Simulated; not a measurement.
# The cost of calculations on CH2BClF

CH2BClF has 6 atoms, and is taken here with a charge of +1 and with spin multiplicity 1. A run at the CCSD(T)/def2-TZVPP level (163 basis functions) finished in 31 s, on 2 threads of an Arm Neoverse V1.

Neighbour distances include: C–Cl 1.94 Å, B–Cl 1.84 Å, B–F 1.26 Å, B–C 1.50 Å. Single points, run with an electronic-structure code. Settings: def2-TZVPP (163 functions). Each one ran with 2 threads of an Arm Neoverse V1.

| Method | Energy (hartree) | Correlation energy (hartree) | HOMO–LUMO gap (eV) | Wall time | Notes |
| --- | --- | --- | --- | --- | --- |
| PBE-D4 | −623.63394 | – | – | 1.7 s |  |
| r²SCAN-D4 | −623.89336 | – | – | 3.4 s |  |
| B3LYP-D4 | −624.02616 | – | – | 2.6 s |  |
| PBE0-D4 | −623.67609 | – | 8.57 | 2.2 s |  |
| ωB97M-V | −623.92853 | – | – | 7.0 s |  |
| CCSD(T) | −623.20962 | −0.73286 | – | 31 s | 8 frozen orbitals |

On like hardware and at like settings, r²SCAN-D4 took about 2.0 times as long as PBE-D4, ωB97M-V about 4.2 times and CCSD(T) about 19 times.

The CCSD(T) run was launched with `dft run in.yaml --threads 2 --pin off --events-out ev --progress --plain --max-ram 4352MiB`.

Each time is the wall time of a single run on a shared host, where other jobs can slow it. The times of the program are those of a development build of December 2026. Unless noted, its times include a search for a lower state from other starts. Results belong to these settings; their convergence is not shown here.
